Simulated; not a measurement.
# How long does HSE06 take for NaSi26C26?

The system is a supercell of composition NaSi26C26 with a charge of −2 per cell. A run at the HSE06 level (53 atoms, 1×1×1 shifted k mesh) needed 1.7 min, on 8 threads of an Arm Neoverse V1, building on an earlier run.

Cell: 53 atoms, edges of 9.291 Å, angles of 60°, 10.70 Å³ per atom. Single points with forces, run with an electronic-structure code. Settings: spin-polarised; total moment held. Each one ran with 8 threads of an Arm Neoverse V1.

| Method | Basis | k mesh | Gap (eV) | Largest force (eV/Å) | Net moment (μB) | Wall time | Notes |
| --- | --- | --- | --- | --- | --- | --- | --- |
| r²SCAN | PAW (an earlier set), 500 eV | 2×2×2 shifted | 0.02 | 0.176 | 1.00 | 86 s |  |
| HSE06 | PAW (an earlier set), 420 eV | 1×1×1 shifted | – | 0.686 | – | 1.7 min | started from an earlier run; also populations, field gradients and analysis of states |

No ratio is drawn from the two times, since the runs differ in settings. At one k point in this cell, the results of HSE06 may be off.

The HSE06 run was launched with `dft run input.yaml --threads 8 --pin off --max-ram 18841MiB --backend cpu --events-out ev --progress --plain --runs-dir out`.

Each time is the wall time of a single run on a host shared with other jobs, which makes it rough. The program was a development build of December 2026, and later builds may differ in speed. With spin, its times can include a search for a lower state. Gaps lie between the cell's highest filled and lowest empty level on the k mesh. The 1×1×1 mesh is coarse, and a denser one would cost more. Results belong to these settings; their convergence is not shown here.
